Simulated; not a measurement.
# C6H18O4SiTi at 3 levels of theory: results, times and hardware

C6H18O4SiTi has 30 atoms, and is taken here with a charge of +1 and with spin multiplicity 2. A run at the PBE0-D4/def2-SVP level (279 basis functions) needed 48 s, on 4 threads of an Arm Neoverse V2.

Neighbour distances include: Ti–Si 3.27 Å, Ti–O 1.79 to 1.82 Å, Si–O 1.69 Å, Si–C 1.88 to 1.89 Å. Single points, computed with an electronic-structure code. Settings: def2-SVP (279 functions); unrestricted; no search from other starts. Each run used 4 threads of an Arm Neoverse V2.

| Method | Energy (hartree) | Wall time | Notes |
| --- | --- | --- | --- |
| PBE-D4 | −1677.72115 | 31 s | started from an earlier run |
| B97M-V | −1678.30506 | 2.9 min | started from an earlier run |
| PBE0-D4 | −1677.76253 | 48 s |  |

No ratio to PBE-D4 is drawn for B97M-V or PBE0-D4, because of different settings or a start from an earlier run.

The PBE0-D4 run was launched with `dft run in.yaml --threads 4 --pin off --events-out ev --progress --plain --max-ram 6963MiB`.

Each time is the wall time of a single run on a host shared with other jobs, which makes it rough. The times of the program are those of a development build of December 2026. The results hold for the settings shown, and need not be converged.
